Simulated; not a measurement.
# Timings for GaAlSiH3Cl: HF and r²SCAN

GaAlSiH3Cl (SMILES [Cl][Ga]1[AlH2-][SiH+]1) has 7 atoms, and is taken here as neutral and with spin multiplicity 1. A run at the r²SCAN-D4/def2-SVP level (101 basis functions) took 5.1 s, on 1 thread of an Intel Xeon at 2.5 GHz (Skylake/Cascade Lake). Every run below took under ten seconds.

Neighbour distances include: Ga–Cl 2.14 Å, Ga–Si 2.52 Å, Ga–Al 2.84 Å, Al–Si 2.44 Å. Single points, computed with an electronic-structure code. Each run used 1 thread of an Intel Xeon at 2.5 GHz (Skylake/Cascade Lake).
- r²SCAN-D4 (def2-SVP, 101 functions; no search from other starts): 5.1 s; energy −2918.12959 hartree, HOMO–LUMO gap 2.11 eV
- HF (STO-3G, 48 functions): 1.8 s; energy −2881.76389 hartree

No ratio is drawn from the two times, since the runs differ in settings.

The r²SCAN-D4/def2-SVP run was launched with `dft run input.yaml --threads 1 --pin off --max-ram 2610MiB --events-out events.jsonl --progress --plain --runs-dir runs`.

Each time is the wall time of a single run on a host shared with other jobs, which makes it rough. The times of the program are those of a development build of December 2026. Unless noted, its times include a search for a lower state from other starts. The results hold for the settings shown, and need not be converged.
